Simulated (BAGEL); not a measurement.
# Timings for SiNH2Cl2: HF, B3LYP and more

SiNH2Cl2 has 6 atoms, and is taken here with a charge of −1 and with spin multiplicity 1. A run at the B3LYP/def2-SVPD level (114 basis functions) took 17 s in BAGEL, on 1 thread of an Arm Neoverse V2.

Neighbour distances: Si–Cl 2.06 Å, Si–N 1.70 Å, N–H 1.01 Å. Single points, run with BAGEL 1.2.2. Settings: def2-SVPD (114 functions); density fitting with qzvpp-jkfit. Each one ran with 1 thread of an Arm Neoverse V2.
- HF: 3.6 s; energy −1263.24134 hartree, HOMO–LUMO gap 7.38 eV
- B3LYP: 17 s; energy −1265.62147 hartree, HOMO–LUMO gap 3.34 eV
- PBE0: 14 s; energy −1265.08757 hartree, HOMO–LUMO gap 3.70 eV

With matching settings and hardware, PBE0 took about 3.7 times as long as HF. The highest filled level lies above zero in at least one run, where the extra charge is then held only by the finite basis.

The B3LYP run was launched with `BAGEL_NUM_THREADS=1 BAGEL calc.json > calc.out`.

Each time is the wall time of a single run on a host shared with other jobs, which makes it rough. Results belong to these settings; their convergence is not shown here.
